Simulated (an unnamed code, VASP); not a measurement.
# B48N47 at 2 levels of theory: results, times and hardware

The system is a supercell of composition B48N47. A run at the HSE06 level (95 atoms, 1×1×1 shifted k mesh) needed 19 s in the unnamed code, on one NVIDIA GB200 GPU and 8 threads of an Arm Neoverse V2.

Cell: 95 atoms, edges of 7.623, 8.802 and 8.407 Å, angles of 90°, 5.94 Å³ per atom. Single point with forces, populations and analysis of states, computed with the unnamed code. Settings: plane waves to 420 eV with PAW; a 1×1×1 shifted k mesh; spin-polarised; symmetry off. HSE06 took 19 s on one NVIDIA GB200 GPU and 8 threads of an Arm Neoverse V2. Result: gap 1.95 eV, largest force 0.106 eV/Å, net moment 1.00 μB.

Cell: 95 atoms, edges of 7.623, 8.802 and 8.407 Å, angles of 90°, 5.94 Å³ per atom. Its atoms' positions may differ from those above. Single point with forces, stress, populations and fields on a grid, run with VASP 6.6.1. Settings: plane waves to 520 eV with PAW (B, N); a 1×1×1 shifted k mesh; spin-polarised; symmetry off; PBEsol with 1 MPI rank on an AMD EPYC 7R43 (Zen 3). Result: gap 0.82 eV, pressure −0.2 GPa, largest force 0.041 eV/Å, net moment 1.00 μB.

A busy host probably lengthened the run of PBEsol.

The HSE06 run was launched with `dft run in.yaml --threads 8 --pin off --max-ram 118750MiB --runs-dir r --events-out ev --progress --plain --backend cuda --devices 0, --max-vram 170GiB`.

Times are wall-clock times, each measured once on a host shared with other jobs, which makes it rough. Other jobs may have used the GPU too. The unnamed code was a development build of December 2026, and later builds may differ in speed. With spin, its times can include a search for a lower state. Gaps lie between the cell's highest filled and lowest empty level on the k mesh. The 1×1×1 mesh is coarse, and a denser one would cost more. The results hold for the settings shown, and need not be converged.
